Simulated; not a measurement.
# What PBE and PBE0 cost for B4H10

B4H10 has 14 atoms, and is taken here with a charge of −1 and with spin multiplicity 2. A run at the PBE0-D4/def2-TZVPD level (238 basis functions) finished in 19 s, on 4 threads of an Arm Neoverse V2, building on an earlier run. Every run below took under five minutes.

Neighbour distances: B–B 1.72 to 1.84 Å, B–H 1.20 to 1.42 Å. Single points, run with an electronic-structure code. Settings: def2-TZVPD (238 functions); unrestricted; no search from other starts; started from an earlier run. Each run used 4 threads of an Arm Neoverse V2.

| Method | Energy (hartree) | Wall time |
| --- | --- | --- |
| PBE-D4 | −105.19770 | 12 s |
| r²SCAN-D4 | −105.30203 | 76 s |
| PBE0-D4 | −105.23123 | 19 s |

No ratio to PBE-D4 is drawn for r²SCAN-D4 or PBE0-D4, because of a start from an earlier run. The highest filled level lies above zero in at least one run, where the extra charge is then held only by the finite basis.

The PBE0-D4 run was launched with `dft run in.yaml --threads 4 --pin off --events-out ev --progress --plain --max-ram 3916MiB`.

Times are wall-clock times, each measured once on a host shared with other jobs, which makes it rough. The times of the program are those of a development build of December 2026. The results hold for the settings shown, and need not be converged.
